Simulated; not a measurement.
# Timings for CH2FS: r²SCAN, CCSD(T) and more

CH2FS (SMILES F[CH]S) has 5 atoms, and is taken here as neutral and with spin multiplicity 2. A run at the CCSD(T)/def2-TZVP level (111 basis functions) needed 34 s, on 2 threads of an Intel Xeon at 2.5 GHz (Skylake/Cascade Lake).

Neighbour distances: C–S 1.73 Å, C–F 1.35 Å, S–H 1.35 Å, C–H 1.09 Å. Single points, run with an electronic-structure code. Settings: unrestricted. Each run used 2 threads of an Intel Xeon at 2.5 GHz (Skylake/Cascade Lake).
- PBE0 (def2-TZVPD, 141 functions; also forces): 6.6 s; energy −537.06678 hartree, dipole 0.70 D
- CCSD(T) (def2-TZVP, 111 functions; 7 frozen orbitals): 34 s; energy −536.62421 hartree, correlation energy −0.60977 hartree

No ratio is drawn from the two times, since the runs differ in settings.

Another geometry was used too. Neighbour distances: C–S 1.72 Å, C–F 1.35 Å, S–H 1.34 Å, C–H 1.08 Å. Single point, computed with an electronic-structure code. Settings: def2-SVP (56 functions); unrestricted; no search from other starts. r²SCAN-D4 took 2.3 s on 2 threads of an Intel Xeon at 2.5 GHz (Skylake/Cascade Lake). Result: energy −536.94542 hartree.

The CCSD(T)/def2-TZVP run was launched with `dft run input.yaml --threads 2 --pin off --max-ram 4350MiB --events-out events.jsonl --progress --plain --runs-dir runs`.

Times are wall-clock times, each measured once on a host shared with other jobs, which makes it rough. The program was a development build of December 2026, and later builds may differ in speed. Unless noted, its times include a search for a lower state from other starts. The results hold for the settings shown, and need not be converged.
